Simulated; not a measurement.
# CH4GeLi at 2 levels of theory: results, times and hardware

CH4GeLi has 7 atoms, and is taken here with a charge of −1 and with spin multiplicity 1. A run at the r²SCAN-D4/def2-SVPD level (102 basis functions) took 1.6 s, on 2 threads of an Arm Neoverse V2.

Neighbour distances include: Ge–C 1.80 Å, Li–Ge 2.88 Å, Li–C 2.07 Å, Ge–H 1.59 to 1.68 Å. Single points, computed with an electronic-structure code. Hardware for each run: 2 threads of an Arm Neoverse V2.

| Method | Basis | Energy (hartree) | Wall time | Notes |
| --- | --- | --- | --- | --- |
| r²SCAN-D4 | def2-SVPD (102 functions) | −2124.61665 | 1.6 s | no search from other starts |
| HF | STO-3G (32 functions) | −2098.59758 | 0.14 s |  |

No ratio is drawn from the two times, since the runs differ in settings.

The r²SCAN-D4/def2-SVPD run was launched with `dft run input.yaml --threads 2 --pin off --max-ram 4350MiB --events-out events.jsonl --progress --plain --runs-dir runs`.

Times are wall-clock times, each measured once on a host shared with other jobs, which makes it rough. The program was a development build of December 2026, and later builds may differ in speed. Unless noted, its times include a search for a lower state from other starts. Results belong to these settings; their convergence is not shown here.
